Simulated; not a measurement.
# What PBE and CCSD(T) cost for C3H7BO

C3H7BO (SMILES BCC1CO1) has 12 atoms, and is taken here as neutral and with spin multiplicity 1. A run at the CCSD(T)/def2-TZVPP level (253 basis functions) finished in 2.5 min, on 4 threads of an Arm Neoverse V1. Every run below took under five minutes.

Neighbour distances include: C–O 1.42 Å, C–C 1.46 to 1.50 Å, B–C 1.55 Å, C–H 1.09 to 1.11 Å. Single points, computed with an electronic-structure code. Hardware for each run: 4 threads of an Arm Neoverse V1.

| Method | Basis | Energy (hartree) | Correlation energy (hartree) | HOMO–LUMO gap (eV) | Dipole (D) | Wall time | Notes |
| --- | --- | --- | --- | --- | --- | --- | --- |
| PBE-D4 | def2-TZVPP (253 functions) | −218.33649 | – | 3.72 | 2.10 | 2.5 s | also forces |
| r²SCAN-D4 | def2-TZVPP (253 functions) | −218.48890 | – | 4.48 | 2.16 | 4.7 s | also forces |
| B3LYP-D4 | def2-TZVPP (253 functions) | −218.64017 | – | 5.92 | 2.21 | 4.0 s | also forces |
| PBE0-D4 | def2-TZVPP (253 functions) | −218.36091 | – | 6.42 | – | 2.6 s |  |
| ωB97X-V | def2-TZVPP (253 functions) | −218.55636 | – | 11.12 | – | 7.0 s |  |
| B2PLYP | def2-TZVPP (253 functions) | −218.42833 | – | – | – | 5.5 s | 5 frozen orbitals |
| MP2 | def2-QZVPP (495 functions) | −218.14696 | −0.89527 | – | – | 29 s | 5 frozen orbitals |
| CCSD(T) | def2-TZVPP (253 functions) | −218.15549 | −0.91400 | – | – | 2.5 min | 5 frozen orbitals |

With matching settings and hardware, r²SCAN-D4/def2-TZVPP took about 1.9 times as long as PBE-D4/def2-TZVPP, and B3LYP-D4/def2-TZVPP about 1.6 times. No ratio to PBE-D4/def2-TZVPP is drawn for the other higher levels, since the runs differ in settings.

The CCSD(T)/def2-TZVPP run was launched with `dft run in.yaml --threads 4 --pin off --events-out ev --progress --plain --max-ram 10444MiB`.

Times are wall-clock times, each measured once on a host shared with other jobs, which makes it rough. The times of the program are those of a development build of December 2026. Unless noted, its times include a search for a lower state from other starts. Results belong to these settings; their convergence is not shown here.
